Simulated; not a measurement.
WO3: results and run times by method

The system is a periodic cell of composition WO3. A run at the r²SCAN level (24 atoms, 3×3×3 k mesh) took 51 s, on 1 thread of an Intel Xeon Platinum 8259CL (Cascade Lake). Every run below took under a minute.

Cell: 24 atoms, space group P6_3/mcm, edges of 7.457, 7.457 and 7.536 Å, angles of 90°, 90° and 120°, 15.12 Å³ per atom. Single points with forces, stress, populations and field gradients, run with an electronic-structure code. Settings: a 3×3×3 k mesh; no spin polarisation. Each run used 1 thread of an Intel Xeon Platinum 8259CL (Cascade Lake).

Method  Basis        Gap (eV)  Pressure (GPa)  Largest force (eV/Å)  Wall time
PBE     PAW, 420 eV  1.11      3.0             0.086                 26 s
r²SCAN  PAW, 500 eV  1.40      −2.1            0.417                 51 s

No cost ratio is given, since the runs differ in settings.

The r²SCAN run was launched with:
    dft run input.yaml --threads 1 --pin off --max-ram 2560MiB --backend cpu --events-out ev --progress --plain --runs-dir out

Times are wall-clock times, each measured once on a shared host, where other jobs can slow it. The times of the program are those of a development build of December 2026. Gaps are read on the k mesh, which can miss the band edges. The results hold for the settings shown, and need not be converged.
